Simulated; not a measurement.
C2H6CdO at 11 levels of theory: results, times and hardware

C2H6CdO (SMILES C[CH2][Cd][OH]) has 10 atoms, and is taken here as neutral and with spin multiplicity 1. A run at the CCSD(T)/def2-TZVPP level (233 basis functions) finished in 3.0 min, on 4 threads of an Arm Neoverse V2.

Neighbour distances include: Cd–O 1.98 Å, Cd–C 2.10 Å, C–C 1.52 Å, O–H 0.96 Å. Single points, computed with an electronic-structure code. Settings: core potential. Each one ran with 4 threads of an Arm Neoverse V2.

Method     Basis                       Energy (hartree)  Correlation energy (hartree)  HOMO–LUMO gap (eV)  Dipole (D)  Wall time  Notes
BLYP-D4    def2-TZVPP (233 functions)  −322.78943        –                             4.53                –           1.4 s
revPBE-D4  def2-TZVPP (233 functions)  −322.89747        –                             4.61                –           1.4 s
B97M-V     def2-TZVPP (233 functions)  −322.84462        –                             5.01                –           6.5 s
r²SCAN-D4  def2-TZVPP (233 functions)  −322.84571        –                             5.22                2.36        3.4 s      also forces
HSE06-D4   def2-TZVPP (233 functions)  −322.68038        –                             6.05                –           2.0 s
LC-ωPBE    def2-TZVPP (233 functions)  −322.80382        –                             11.39               –           1.8 s
PBE0-D4    def2-TZVPP (233 functions)  −322.69026        –                             6.81                –           1.9 s
PBE-QIDH   def2-TZVPP (233 functions)  −322.62010        –                             –                   –           3.6 s      3 frozen orbitals
MP2        def2-QZVPP (439 functions)  −322.47224        −1.45977                      –                   –           12 s       3 frozen orbitals
RPA@PBE    def2-TZVPP (233 functions)  −322.88685        −1.94163                      –                   –           4.1 s      3 frozen orbitals
CCSD(T)    def2-TZVPP (233 functions)  −322.36825        −1.36732                      –                   –           3.0 min    3 frozen orbitals

At the same numerical settings on the same kind of machine, PBE-QIDH/def2-TZVPP took about 2.5 times as long as BLYP-D4/def2-TZVPP, RPA@PBE/def2-TZVPP about 2.8 times and CCSD(T)/def2-TZVPP about 130 times. No ratio to BLYP-D4/def2-TZVPP is drawn for r²SCAN-D4/def2-TZVPP or MP2/def2-QZVPP, since the runs differ in settings.

The CCSD(T)/def2-TZVPP run was launched with:
    dft run in.yaml --threads 4 --pin off --events-out ev --progress --plain --max-ram 10444MiB

Times are wall-clock times, each measured once on a shared host, where other jobs can slow it. The program was a development build of December 2026, and later builds may differ in speed. Unless noted, its times include a search for a lower state from other starts. Results belong to these settings; their convergence is not shown here.
